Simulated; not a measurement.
# What LDA and CCSD(T) cost for C2H5CdF

C2H5CdF (SMILES C[CH2][Cd][F]) has 9 atoms, and is taken here as neutral and with spin multiplicity 1. A run at the CCSD(T)/def2-TZVPP level (219 basis functions) needed 71 s, on 4 threads of an AMD EPYC 9R45 (Zen 5). Every run below took under five minutes.

Neighbour distances: Cd–F 1.95 Å, Cd–C 2.10 Å, C–C 1.52 Å, C–H 1.09 to 1.10 Å. Single points, run with an electronic-structure code. Settings: core potential. Each one ran with 4 threads of an AMD EPYC 9R45 (Zen 5).

| Method | Basis | Energy (hartree) | Correlation energy (hartree) | HOMO–LUMO gap (eV) | Dipole (D) | Wall time | Notes |
| --- | --- | --- | --- | --- | --- | --- | --- |
| LDA | def2-TZVPP (219 functions) | −345.23295 | – | 5.14 | – | 0.60 s |  |
| revPBE-D4 | def2-TZVPP (219 functions) | −346.93065 | – | 5.13 | – | 0.80 s |  |
| B97M-V | def2-TZVPP (219 functions) | −346.87751 | – | 5.30 | – | 2.8 s |  |
| r²SCAN-D4 | def2-TZVPP (219 functions) | −346.88669 | – | 5.60 | 3.68 | 1.6 s | also forces |
| HSE06-D4 | def2-TZVPP (219 functions) | −346.70945 | – | 6.25 | – | 1.2 s |  |
| PBE0-D4 | def2-TZVPP (219 functions) | −346.71995 | – | 7.02 | – | 1.1 s |  |
| ωB97X-V | def2-TZVPP (219 functions) | −346.83187 | – | 11.13 | – | 2.8 s |  |
| PBE-QIDH | def2-TZVPP (219 functions) | −346.64767 | – | – | – | 2.1 s | 3 frozen orbitals |
| MP2 | def2-QZVPP (409 functions) | −346.50264 | −1.46514 | – | – | 6.5 s | 3 frozen orbitals |
| RPA@PBE | def2-TZVPP (219 functions) | −346.90335 | −1.93725 | – | – | 1.8 s | 3 frozen orbitals |
| CCSD(T) | def2-TZVPP (219 functions) | −346.38963 | −1.36475 | – | – | 71 s | 3 frozen orbitals |

On like hardware and at like settings, PBE-QIDH/def2-TZVPP took about 0.75 times as long as B97M-V/def2-TZVPP, RPA@PBE/def2-TZVPP about 0.65 times and CCSD(T)/def2-TZVPP about 26 times. A ratio under one can come from fewer iterations or a quieter host. No ratio to B97M-V/def2-TZVPP is drawn for MP2/def2-QZVPP, since the runs differ in settings.

The CCSD(T)/def2-TZVPP run was launched with `dft run in.yaml --threads 4 --pin off --events-out ev --progress --plain --max-ram 10444MiB`.

Each time is the wall time of a single run on a shared host, where other jobs can slow it. The times of the program are those of a development build of December 2026. Unless noted, its times include a search for a lower state from other starts. Results belong to these settings; their convergence is not shown here.
